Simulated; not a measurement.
# How long does PBE0 take for C20H22N4?

C20H22N4 (SMILES Cn1cccc1-c1ccc(-c2ccc(-c3cccn3C)n2C)n1C) has 46 atoms, and is taken here as neutral and with spin multiplicity 3, which need not be its ground state. A run at the PBE0-D4/def2-TZVP level (876 basis functions) finished in 18 s, on one NVIDIA H100 GPU and 2 threads of an AMD EPYC 7R13 (Zen 3). Every run below took under a minute.

Neighbour distances: C–N 1.38 to 1.45 Å, C–C 1.39 to 1.46 Å, C–H 1.10 to 1.11 Å. Single points, run with an electronic-structure code. Settings: def2-TZVP (876 functions); unrestricted; no search from other starts; density fitting. Hardware for each run: one NVIDIA H100 GPU and 2 threads of an AMD EPYC 7R13 (Zen 3).
- PBE-D4 (started from an earlier run): 11 s; energy −993.41042 hartree
- PBE0-D4: 18 s; energy −993.46738 hartree

No cost ratio is given, since the runs differ in settings.

The PBE0-D4 run was launched with `dft run in.yaml --threads 2 --pin off --events-out ev --progress --plain --max-ram 22528MiB --backend cuda --devices 0, --max-vram 18GiB`.

Times are wall-clock times, each measured once on a shared host, where other jobs can slow it. Other jobs may have used the GPU too. The times of the program are those of a development build of December 2026. The results hold for the settings shown, and need not be converged.
